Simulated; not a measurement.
# SnSeS at 4 levels of theory: results, times and hardware

The system is a periodic cell of composition SnSeS. A run at the HSE06 level (12 atoms, 4×4×4 k mesh) needed 23 min, on 4 threads of an Intel Xeon Platinum 8488C (Sapphire Rapids).

Starting cell: 12 atoms, space group P1, edges of 7.391, 7.391 and 7.511 Å, angles of 104.7°, 104.7° and 118.9°, 25.92 Å³ per atom. Relaxations of cell and atoms, run with an electronic-structure code. Settings: a 4×4×4 k mesh; no spin polarisation. Each one ran with 4 threads of an Intel Xeon at 2.5 GHz (Skylake/Cascade Lake).
- PBE (plane waves to 420 eV with PAW): 4.0 min; relaxed volume 27.82 Å³/atom, gap 0.90 eV
- PBEsol-D3(BJ) (plane waves to 420 eV with PAW): 4.8 min; relaxed volume 22.64 Å³/atom, gap 0.65 eV
- r²SCAN+rVV10 (plane waves to 500 eV with PAW): 14 min; relaxed volume 24.82 Å³/atom, gap 1.16 eV

No ratio to PBE is drawn for r²SCAN+rVV10, since the runs differ in settings.

Another cell: 12 atoms, space group P1, edges of 6.799, 6.783 and 7.416 Å, angles of 105.9°, 105.8° and 113.8°, 22.57 Å³ per atom. Single points with forces, stress and bands on a path, computed with an electronic-structure code. Settings: plane waves to 420 eV with PAW; no spin polarisation.
- PBEsol-D3(BJ) (6×6×6 mesh): 48 s on 4 threads of an Intel Xeon 6975P-C (Granite Rapids); gap 0.50 eV, pressure 0.0 GPa, largest force 0.001 eV/Å
- HSE06 (4×4×4 mesh): 23 min on 4 threads of an Intel Xeon Platinum 8488C (Sapphire Rapids); gap 1.38 eV, pressure 2.6 GPa, largest force 0.457 eV/Å

No cost ratio is given, since the runs differ in hardware and settings.

The HSE06 run was launched with `dft run input.yaml --threads 4 --pin off --max-ram 10240MiB --backend cpu --events-out ev --progress --plain --runs-dir out`.

Each time is the wall time of a single run on a shared host, where other jobs can slow it. The program was a development build of December 2026, and later builds may differ in speed. Gaps are read on the k mesh, which can miss the band edges. The results hold for the settings shown, and need not be converged.
